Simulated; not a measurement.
# What r²SCAN and CCSD(T) cost for C3H8AlF

C3H8AlF (SMILES C[CH2][Al]([CH3])[F]) has 13 atoms, and is taken here as neutral and with spin multiplicity 1. A run at the CCSD(T)/def2-SVP level (114 basis functions) took 13 s, on 2 threads of an Arm Neoverse V1. Every run below took under a minute.

Neighbour distances: Al–F 1.68 Å, Al–C 1.95 to 1.96 Å, C–C 1.54 Å, C–H 1.10 to 1.11 Å. Single points, run with an electronic-structure code. Each run used 2 threads of an Arm Neoverse V1.

| Method | Basis | Energy (hartree) | Correlation energy (hartree) | HOMO–LUMO gap (eV) | Dipole (D) | Wall time | Notes |
| --- | --- | --- | --- | --- | --- | --- | --- |
| PBE0 | def2-SVPD (171 functions) | −460.91022 | – | 7.25 | 2.08 | 6.0 s | also forces |
| MP2 | def2-TZVPP (278 functions) | −460.66986 | −0.86399 | – | – | 6.9 s | 9 frozen orbitals |
| CCSD(T) | def2-SVP (114 functions) | −460.22072 | −0.75695 | – | – | 13 s | 9 frozen orbitals |

No ratio to PBE0/def2-SVPD is drawn for MP2/def2-TZVPP or CCSD(T)/def2-SVP, since the runs differ in settings.

Another geometry was used too. Neighbour distances: Al–F 1.66 Å, Al–C 1.99 to 2.01 Å, C–C 1.54 Å, C–H 1.09 to 1.10 Å. Single point, run with an electronic-structure code. Settings: def2-SVP (114 functions); no search from other starts. r²SCAN-D4 took 1.9 s on 2 threads of an Arm Neoverse V1. Result: energy −461.10219 hartree.

The CCSD(T)/def2-SVP run was launched with `dft run input.yaml --threads 2 --pin off --max-ram 4350MiB --events-out events.jsonl --progress --plain --runs-dir runs`.

Times are wall-clock times, each measured once on a shared host, where other jobs can slow it. The times of the program are those of a development build of December 2026. Unless noted, its times include a search for a lower state from other starts. The results hold for the settings shown, and need not be converged.
